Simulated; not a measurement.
# C5H8OSi: results and run times by method

C5H8OSi (SMILES OC1=CC=C([SiH3])C1) has 15 atoms, and is taken here as neutral and with spin multiplicity 1. A run at the CCSD(T)/def2-SVP level (142 basis functions) needed 14 s, on 2 threads of an Intel Xeon 6975P-C (Granite Rapids). Every run below took under a minute.

Neighbour distances include: Si–C 1.86 Å, C–O 1.35 Å, C–C 1.36 to 1.52 Å, Si–H 1.49 to 1.50 Å. Single points, run with an electronic-structure code. Hardware for each run: 2 threads of an Intel Xeon 6975P-C (Granite Rapids).

| Method | Basis | Energy (hartree) | Correlation energy (hartree) | Wall time | Notes |
| --- | --- | --- | --- | --- | --- |
| MP2 | def2-TZVPP (340 functions) | −559.02741 | −1.16164 | 9.9 s | 11 frozen orbitals |
| CCSD(T) | def2-SVP (142 functions) | −558.50131 | −1.04166 | 14 s | 11 frozen orbitals |

No cost ratio is given, since the runs differ in settings.

Another geometry was used too. Neighbour distances include: Si–C 1.86 Å, C–O 1.35 Å, C–C 1.35 to 1.51 Å, Si–H 1.46 to 1.47 Å. Single point, computed with an electronic-structure code. Settings: def2-SVP (142 functions); no search from other starts. r²SCAN-D4 took 1.6 s on 2 threads of an Intel Xeon 6975P-C (Granite Rapids). Result: energy −559.55022 hartree, HOMO–LUMO gap 3.66 eV.

The CCSD(T)/def2-SVP run was launched with `dft run input.yaml --threads 2 --pin off --max-ram 5220MiB --events-out events.jsonl --progress --plain --runs-dir runs`.

Each time is the wall time of a single run on a host shared with other jobs, which makes it rough. The times of the program are those of a development build of December 2026. Unless noted, its times include a search for a lower state from other starts. Results belong to these settings; their convergence is not shown here.
